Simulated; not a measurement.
Timings for C2H8OSSi: PBE, CCSD(T) and more

C2H8OSSi (SMILES OCC[SiH2]S) has 13 atoms, and is taken here as neutral and with spin multiplicity 1. A run at the CCSD(T)/def2-TZVPP level (289 basis functions) took 3.3 min, on 4 threads of an Arm Neoverse V2. Every run below took under five minutes.

Neighbour distances include: Si–S 2.13 Å, Si–C 1.88 Å, C–O 1.42 Å, C–C 1.51 Å. Single points, computed with an electronic-structure code. Each run used 4 threads of an Arm Neoverse V2.

Method     Basis                       Energy (hartree)  Correlation energy (hartree)  HOMO–LUMO gap (eV)  Dipole (D)  Wall time  Notes
PBE-D4     def2-TZVPP (289 functions)  −843.54015        –                             5.52                3.33        2.6 s      also forces
r²SCAN-D4  def2-TZVPP (289 functions)  −843.90974        –                             6.33                3.42        5.0 s      also forces
PBE0-D4    def2-TZVPP (289 functions)  −843.61770        –                             7.63                –           3.2 s
ωB97M-V    def2-TZVPP (289 functions)  −843.93161        –                             11.32               3.39        12 s       also forces
ωB97X-V    def2-TZVPP (289 functions)  −843.89729        –                             11.94               –           8.5 s
B2PLYP     def2-TZVPP (289 functions)  −843.67219        –                             –                   –           6.0 s      13 frozen orbitals
MP2        def2-QZVPP (551 functions)  −842.82540        −0.96259                      –                   –           24 s       13 frozen orbitals
CCSD(T)    def2-TZVPP (289 functions)  −842.82618        −0.99089                      –                   –           3.3 min    13 frozen orbitals

At the same numerical settings on the same kind of machine, r²SCAN-D4/def2-TZVPP took about 1.9 times as long as PBE-D4/def2-TZVPP, and ωB97M-V/def2-TZVPP about 4.5 times. No ratio to PBE-D4/def2-TZVPP is drawn for the other higher levels, since the runs differ in settings.

The CCSD(T)/def2-TZVPP run was launched with:
    dft run in.yaml --threads 4 --pin off --events-out ev --progress --plain --max-ram 10444MiB

Times are wall-clock times, each measured once on a host shared with other jobs, which makes it rough. The program was a development build of December 2026, and later builds may differ in speed. Unless noted, its times include a search for a lower state from other starts. Results belong to these settings; their convergence is not shown here.
